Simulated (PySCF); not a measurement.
# C6H5F3O at 2 levels of theory: results, times and hardware

C6H5F3O (SMILES C=C=C(C)C(=O)C(F)(F)F) has 15 atoms, and is taken here as neutral and with spin multiplicity 1. An NMR calculation at the PBE0/pcSseg-1 level (195 basis functions) needed 80 s in PySCF, on 1 thread of an Intel Xeon at 2.5 GHz. Every run below took under five minutes.

Neighbour distances: C–F 1.33 to 1.35 Å, C–O 1.20 Å, C–C 1.29 to 1.56 Å, C–H 1.08 to 1.09 Å. NMR calculations, run with PySCF 2.14.0 (with in-house routines). Settings: density fitting.

| Method | Basis | Mean C shielding (ppm) | Mean H shielding (ppm) | HOMO–LUMO gap (eV) | Wall time | Hardware |
| --- | --- | --- | --- | --- | --- | --- |
| PBE | pcSseg-0 (100 functions) | 59.3 | 29.60 | 3.21 | 18 s | 1 thread, Arm Neoverse V1 |
| PBE0 | pcSseg-1 (195 functions) | 61.4 | 28.25 | 5.84 | 80 s | 1 thread, Intel Xeon at 2.5 GHz |

No ratio is drawn from the two times, since the runs differ in hardware and settings.

Each time is the wall time of a single run on a shared host, where other jobs can slow it. The results hold for the settings shown, and need not be converged.
